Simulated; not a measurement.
# What LDA and r²SCAN cost for Ti8PN6

The system is a supercell of composition Ti8PN6. A run at the r²SCAN level (15 atoms, 4×4×4 k mesh) finished in 28 s, on 4 threads of an Intel Xeon Platinum 8259CL (Cascade Lake).

Cell: 15 atoms, edges of 6.006 Å, angles of 60°, 10.21 Å³ per atom. Single points with forces, computed with an electronic-structure code. Settings: a 4×4×4 k mesh; no spin polarisation. Hardware for each run: 4 threads of an Intel Xeon Platinum 8259CL (Cascade Lake).

| Method | Basis | Gap (eV) | Largest force (eV/Å) | Wall time |
| --- | --- | --- | --- | --- |
| LDA | PAW (an earlier set), 420 eV | none | 0.496 | 12 s |
| PBEsol | PAW (an earlier set), 420 eV | none | 0.251 | 12 s |
| r²SCAN | PAW (an earlier set), 500 eV | none | 0.095 | 28 s |

No ratio to LDA is drawn for r²SCAN, since the runs differ in settings.

The r²SCAN run was launched with `dft run input.yaml --threads 4 --pin off --max-ram 9420MiB --backend cpu --events-out ev --progress --plain --runs-dir out`.

Each time is the wall time of a single run on a shared host, where other jobs can slow it. The times of the program are those of a development build of December 2026. Results belong to these settings; their convergence is not shown here.
